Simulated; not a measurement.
# MnSi23O48: results and run times by method

The system is a supercell of composition MnSi23O48 with a charge of −1 per cell. A run at the HSE06 level (72 atoms, 1×1×1 shifted k mesh) took 12 s, on one NVIDIA GB200 GPU and 8 threads of an Arm Neoverse V2. Every run below took under a minute.

Cell: 72 atoms, edges of 9.902, 9.902 and 10.886 Å, angles of 90°, 90° and 120°, 12.84 Å³ per atom. Single points with forces, populations and analysis of states, run with an electronic-structure code. Settings: a 1×1×1 shifted k mesh; no spin polarisation; symmetry off. Each run used one NVIDIA GB200 GPU and 8 threads of an Arm Neoverse V2.

| Method | Basis | Gap (eV) | Largest force (eV/Å) | Wall time |
| --- | --- | --- | --- | --- |
| r²SCAN | PAW, 500 eV | 1.52 | 0.558 | 3.9 s |
| HSE06 | PAW, 420 eV | 4.07 | 0.664 | 12 s |

No ratio is drawn from the two times, since the runs differ in settings. The forces show that the atoms are well away from equilibrium.

The HSE06 run was launched with `dft run in.yaml --threads 8 --pin off --max-ram 118750MiB --runs-dir r --events-out ev --progress --plain --backend cuda --devices 0, --max-vram 170GiB`.

Each time is the wall time of a single run on a host shared with other jobs, which makes it rough. Other jobs may have used the GPU too. The times of the program are those of a development build of December 2026. Gaps lie between the cell's highest filled and lowest empty level on the k mesh. The 1×1×1 mesh is coarse, and a denser one would cost more. The results hold for the settings shown, and need not be converged.
